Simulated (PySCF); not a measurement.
# Timings for C19H18OP: KT3 and PBE0

C19H18OP (SMILES OC[P+](c1ccccc1)(c1ccccc1)c1ccccc1) has 39 atoms, and is taken here with a charge of +1 and with spin multiplicity 1. An NMR calculation at the PBE0/pcSseg-2 level (1015 basis functions) finished in 2.3 min in PySCF, on 4 threads of an Arm Neoverse V2. Every run below took under five minutes.

Neighbour distances include: C–P 1.79 to 1.84 Å, C–O 1.39 Å, C–C 1.39 to 1.40 Å, O–H 0.96 Å. NMR calculations, run with PySCF 2.14.0 (with in-house routines). Settings: pcSseg-2 (1015 functions); density fitting. Hardware for each run: 4 threads of an Arm Neoverse V2.
- KT3: 73 s; mean C shielding 55.9 ppm, mean H shielding 24.25 ppm, HOMO–LUMO gap 4.30 eV
- PBE0: 2.3 min; mean C shielding 47.4 ppm, mean H shielding 23.88 ppm, HOMO–LUMO gap 6.08 eV

No cost ratio is given, since the runs differ in settings.

Each time is the wall time of a single run on a host shared with other jobs, which makes it rough. The results hold for the settings shown, and need not be converged.
